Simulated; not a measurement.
# Timings for C4Ge3: PBE, CCSD(T) and more

C4Ge3 has 7 atoms, and is taken here as neutral and with spin multiplicity 1. A run at the CCSD(T)/def2-SVP level (152 basis functions) finished in 51 s, on 4 threads of an Arm Neoverse V2, building on an earlier run. Every run below took under a minute.

Neighbour distances: Ge–Ge 2.44 to 2.75 Å, Ge–C 1.92 to 2.44 Å, C–C 1.28 to 1.33 Å. Single points, computed with an electronic-structure code. Settings: no search from other starts; started from an earlier run. Each run used 4 threads of an Arm Neoverse V2.
- LDA (def2-TZVP, 268 functions): 2.4 s; energy −6372.51240 hartree, HOMO–LUMO gap 1.51 eV
- PBE-D4 (def2-TZVP, 268 functions; also forces): 5.5 s; energy −6382.23786 hartree, HOMO–LUMO gap 1.53 eV, dipole 2.62 D
- r²SCAN-D4 (def2-TZVP, 268 functions): 9.5 s; energy −6383.22311 hartree, HOMO–LUMO gap 1.67 eV
- PBE0-D4 (def2-TZVP, 268 functions): 12 s; energy −6382.36712 hartree, HOMO–LUMO gap 2.72 eV
- B2PLYP (def2-TZVP, 268 functions; 31 frozen orbitals): 14 s; energy −6382.10906 hartree
- CCSD(T) (def2-SVP, 152 functions; 31 frozen orbitals): 51 s; energy −6377.64427 hartree, correlation energy −1.21113 hartree

No ratio to PBE-D4/def2-TZVP is drawn for the higher levels, since the runs differ in settings.

The CCSD(T)/def2-SVP run was launched with `dft run in.yaml --threads 4 --pin off --events-out ev --progress --plain --max-ram 4787MiB`.

Times are wall-clock times, each measured once on a host shared with other jobs, which makes it rough. The program was a development build of December 2026, and later builds may differ in speed. Results belong to these settings; their convergence is not shown here.
